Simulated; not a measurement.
C2H3BClNO2: results and run times by method

C2H3BClNO2 (SMILES C=NC(=O)OBCl) has 10 atoms, and is taken here as neutral and with spin multiplicity 1. A run at the CCSD(T)/def2-TZVPP level (270 basis functions) finished in 3.8 min, on 4 threads of a virtual AMD Turin.

Neighbour distances include: B–Cl 1.74 Å, C–O 1.19 to 1.37 Å, C–N 1.26 to 1.38 Å, B–O 1.36 Å. Single points, run with an electronic-structure code. Hardware for each run: 4 threads of a virtual AMD Turin.

Method        Basis                       Energy (hartree)  Correlation energy (hartree)  HOMO–LUMO gap (eV)  Dipole (D)  Wall time  Notes
BLYP-D4       def2-TZVPP (270 functions)  −768.41723        –                             4.00                –           2.3 s
revPBE-D4     def2-TZVPP (270 functions)  −768.32111        –                             3.98                –           2.0 s
B97M-V        def2-TZVPP (270 functions)  −768.30956        –                             4.71                –           7.0 s
r²SCAN-D4     def2-TZVPP (270 functions)  −768.27830        –                             4.47                3.19        3.9 s      also forces
CAM-B3LYP-D4  def2-TZVPP (270 functions)  −768.36346        –                             9.27                –           3.8 s
HSE06-D4      def2-TZVPP (270 functions)  −767.95068        –                             5.81                –           3.3 s
PBE0-D4       def2-TZVPP (270 functions)  −767.97382        –                             6.61                –           3.0 s
B2PLYP        def2-TZVPP (270 functions)  −768.11426        –                             –                   –           6.5 s      11 frozen orbitals
MP2           def2-QZVPP (502 functions)  −767.41773        −1.33919                      –                   –           24 s       11 frozen orbitals
RPA@PBE       def2-TZVPP (270 functions)  −767.92050        −1.95443                      –                   –           4.7 s      11 frozen orbitals
CCSD(T)       def2-TZVPP (270 functions)  −767.38369        −1.33151                      –                   –           3.8 min    11 frozen orbitals

On like hardware and at like settings, B2PLYP/def2-TZVPP took about 2.9 times as long as BLYP-D4/def2-TZVPP, RPA@PBE/def2-TZVPP about 2.1 times and CCSD(T)/def2-TZVPP about 100 times. No ratio to BLYP-D4/def2-TZVPP is drawn for r²SCAN-D4/def2-TZVPP or MP2/def2-QZVPP, since the runs differ in settings.

Each time is the wall time of a single run on a host shared with other jobs, which makes it rough. The times of the program are those of a development build of December 2026. Unless noted, its times include a search for a lower state from other starts. The results hold for the settings shown, and need not be converged.
